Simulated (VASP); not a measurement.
# LuH: results and run times by method

The system is a crystal of composition LuH. A relaxation of cell and atoms at the r²SCAN level (2 atoms, 6×6×6 k mesh) finished in 4.5 min in VASP, with 1 MPI rank on an Intel Xeon. Every run below took under five minutes.

Starting cell: 2 atoms, space group Fm-3m, edges of 3.409 Å, angles of 60°, 14.01 Å³ per atom. Relaxation of cell and atoms, computed with VASP 6.6.1. Settings: plane waves to 660 eV with PAW (H, Lu); a 6×6×6 k mesh; no spin polarisation. r²SCAN took 4.5 min with 1 MPI rank on an Intel Xeon. Result: relaxed volume 13.52 Å³/atom, no gap.

The time of r²SCAN includes a first relaxation with PBE, which took 46 s.

Starting cell: 2 atoms, space group Fm-3m, edges of 3.415 Å, angles of 60°, 14.08 Å³ per atom. Relaxation of cell and atoms, run with VASP 6.6.1. Settings: plane waves to 600 eV with PAW (H, Lu); a 6×6×6 k mesh; no spin polarisation. PBEsol took 1.7 min with 1 MPI rank on an Intel Xeon Platinum 8259CL (Cascade Lake). Result: relaxed volume 13.09 Å³/atom, no gap.

Each step of the r²SCAN run was launched with `mpirun -np 1 vasp_std > vasp.out`.

Times are wall-clock times, each measured once on a host shared with other jobs, which makes it rough. Results belong to these settings; their convergence is not shown here.
